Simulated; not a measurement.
# How long does CCSD(T) take for C3H4N2?

C3H4N2 has 9 atoms, and is taken here with a charge of +1 and with spin multiplicity 2. A run at the CCSD(T)/def2-TZVPP level (211 basis functions) took 3.0 min, on 4 threads of an Intel Xeon Platinum 8259CL (Cascade Lake). Every run below took under five minutes.

Neighbour distances: C–N 1.31 to 1.37 Å, C–C 1.37 Å, N–H 1.00 Å, C–H 1.08 Å. Single points, run with an electronic-structure code. Settings: unrestricted. Each one ran with 4 threads of an Intel Xeon Platinum 8259CL (Cascade Lake).

| Method | Basis | Energy (hartree) | Correlation energy (hartree) | Wall time | Notes |
| --- | --- | --- | --- | --- | --- |
| PBE-D4 | def2-TZVPP (211 functions) | −225.71073 | – | 4.6 s |  |
| r²SCAN-D4 | def2-TZVPP (211 functions) | −225.85601 | – | 6.0 s |  |
| B3LYP-D4 | def2-TZVPP (211 functions) | −225.98952 | – | 4.6 s |  |
| PBE0-D4 | def2-TZVPP (211 functions) | −225.72250 | – | 4.5 s |  |
| ωB97M-V | def2-TZVPP (211 functions) | −225.89874 | – | 14 s |  |
| B2PLYP | def2-TZVPP (211 functions) | −225.79278 | – | 6.0 s | 5 frozen orbitals |
| MP2 | def2-QZVPP (405 functions) | −225.50470 | −0.86571 | 44 s | 5 frozen orbitals |
| CCSD(T) | def2-TZVPP (211 functions) | −225.50789 | −0.87858 | 3.0 min | 5 frozen orbitals |

No ratio to PBE-D4/def2-TZVPP is drawn for the higher levels, because of different settings or searches for a lower state.

Neighbour distances at the start: C–N 1.33 to 1.40 Å, C–C 1.47 Å, N–H 1.03 Å, C–H 1.10 Å. Geometry optimisations, run with an electronic-structure code. Settings: unrestricted.

| Method | Basis | Energy (hartree) | Wall time | Hardware |
| --- | --- | --- | --- | --- |
| PBE-D4 | def2-SVP (90 functions) | −225.47227 | 9.9 s | 4 threads, Intel Xeon at 2.5 GHz (Skylake/Cascade Lake) |
| r²SCAN-D4 | def2-TZVPP (211 functions) | −225.86529 | 49 s | 4 threads, Arm Neoverse V2 |
| PBE0-D4 | def2-TZVPP (211 functions) | −225.73149 | 24 s | 4 threads, Arm Neoverse V2 |

No ratio to PBE-D4/def2-SVP is drawn for r²SCAN-D4/def2-TZVPP or PBE0-D4/def2-TZVPP, since the runs differ in hardware and settings.

The CCSD(T)/def2-TZVPP run was launched with `dft run in.yaml --threads 4 --pin off --events-out ev --progress --plain --max-ram 10444MiB`.

Times are wall-clock times, each measured once on a host shared with other jobs, which makes it rough. The program was a development build of December 2026, and later builds may differ in speed. Unless noted, its times include a search for a lower state from other starts. The results hold for the settings shown, and need not be converged.
